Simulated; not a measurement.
# Ca32NF63 at 2 levels of theory: results, times and hardware

The system is a supercell of composition Ca32NF63 with a charge of −1 per cell. A run at the HSE06 level (96 atoms, 1×1×1 shifted k mesh) finished in 65 s, on one NVIDIA GB200 GPU and 8 threads of an Arm Neoverse V2. Every run below took under five minutes.

Cell: 96 atoms, edges of 10.843 Å, angles of 90°, 13.28 Å³ per atom. Single points with forces, populations and analysis of states, run with an electronic-structure code. Settings: a 1×1×1 shifted k mesh; spin-polarised; symmetry off. Each one ran with one NVIDIA GB200 GPU and 8 threads of an Arm Neoverse V2.

| Method | Basis | Gap (eV) | Largest force (eV/Å) | Net moment (μB) | Wall time |
| --- | --- | --- | --- | --- | --- |
| r²SCAN | PAW, 500 eV | 1.51 | 0.078 | 1.00 | 7.0 s |
| HSE06 | PAW, 420 eV | 2.72 | 0.082 | 1.00 | 65 s |

No cost ratio is given, since the runs differ in settings.

The HSE06 run was launched with `dft run in.yaml --threads 8 --pin off --max-ram 118750MiB --runs-dir r --events-out ev --progress --plain --backend cuda --devices 0, --max-vram 170GiB`.

Each time is the wall time of a single run on a shared host, where other jobs can slow it. Other jobs may have used the GPU too. The times of the program are those of a development build of December 2026. With spin, its times can include a search for a lower state. Gaps lie between the cell's highest filled and lowest empty level on the k mesh. Results belong to these settings; their convergence is not shown here.
